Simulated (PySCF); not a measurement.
# The cost of calculations on C6H12S

C6H12S (SMILES CCCSC1CC1) has 19 atoms, and is taken here as neutral and with spin multiplicity 1. A TDDFT calculation at the PBE0/def2-SVPD level (243 basis functions) finished in 43 s in PySCF, on 1 thread of an Arm Neoverse V2. Every run below took under a minute.

Neighbour distances: C–S 1.80 to 1.83 Å, C–C 1.50 to 1.52 Å, C–H 1.08 to 1.09 Å. TDDFT calculations with polarisability, run with PySCF 2.14.0 (with in-house routines). Settings: def2-SVPD (243 functions); density fitting. Each one ran with 1 thread of an Arm Neoverse V2.
- LC-ωPBE (6 singlets and 2 triplets; Tamm–Dancoff): 55 s; lowest singlet excitation 5.73 eV, HOMO–LUMO gap 11.36 eV
- PBE0 (6 singlets and 2 triplets): 43 s; lowest singlet excitation 5.40 eV, HOMO–LUMO gap 6.87 eV

No cost ratio is given, since the runs differ in settings.

Each time is the wall time of a single run on a host shared with other jobs, which makes it rough. The results hold for the settings shown, and need not be converged.
